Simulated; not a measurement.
C2H4FO: results and run times by method

C2H4FO (SMILES CO[CH+]F) has 8 atoms, and is taken here with a charge of +1 and with spin multiplicity 1. A run at the CCSD(T)/def2-TZVP level (148 basis functions) finished in 35 s, on 1 thread of an Arm Neoverse V2. Every run below took under a minute.

Neighbour distances: C–F 1.29 Å, C–O 1.22 to 1.42 Å, C–H 1.09 to 1.10 Å. Single points, run with an electronic-structure code. Each one ran with 1 thread of an Arm Neoverse V2.

Method     Basis                    Energy (hartree)  Wall time  Notes
r²SCAN-D4  def2-SVP (76 functions)  −253.03233        1.4 s      no search from other starts
HF         STO-3G (24 functions)    −248.77236        0.10 s

No ratio is drawn from the two times, since the runs differ in settings.

Another geometry was used too. Neighbour distances: C–F 1.26 Å, C–O 1.23 to 1.47 Å, C–H 1.10 Å. Single point, computed with an electronic-structure code. Settings: def2-TZVP (148 functions). CCSD(T) (4 frozen orbitals) took 35 s on 1 thread of an Arm Neoverse V2. Result: energy −253.00469 hartree, correlation energy −0.83115 hartree.

The CCSD(T)/def2-TZVP run was launched with:
    dft run input.yaml --threads 1 --pin off --max-ram 2610MiB --events-out events.jsonl --progress --plain --runs-dir runs

Each time is the wall time of a single run on a shared host, where other jobs can slow it. The program was a development build of December 2026, and later builds may differ in speed. Unless noted, its times include a search for a lower state from other starts. Results belong to these settings; their convergence is not shown here.
